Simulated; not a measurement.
# Timings for C3H5NO2: HF and r²SCAN

C3H5NO2 (SMILES CC(=O)OC=N) has 11 atoms, and is taken here as neutral and with spin multiplicity 1. A run at the r²SCAN-D4/def2-SVP level (109 basis functions) finished in 2.0 s, on 2 threads of an Intel Xeon at 2.7 GHz.

Neighbour distances include: C–O 1.20 to 1.38 Å, C–N 1.24 Å, C–C 1.50 Å, N–H 1.02 Å. Single points, run with an electronic-structure code. Hardware for each run: 2 threads of an Intel Xeon at 2.7 GHz.

| Method | Basis | Energy (hartree) | Wall time | Notes |
| --- | --- | --- | --- | --- |
| r²SCAN-D4 | def2-SVP (109 functions) | −322.10814 | 2.0 s | no search from other starts |
| HF | STO-3G (35 functions) | −316.50113 | 0.29 s |  |

No ratio is drawn from the two times, since the runs differ in settings.

The r²SCAN-D4/def2-SVP run was launched with `dft run input.yaml --threads 2 --pin off --max-ram 4350MiB --events-out events.jsonl --progress --plain --runs-dir runs`.

Each time is the wall time of a single run on a shared host, where other jobs can slow it. The times of the program are those of a development build of December 2026. Unless noted, its times include a search for a lower state from other starts. The results hold for the settings shown, and need not be converged.
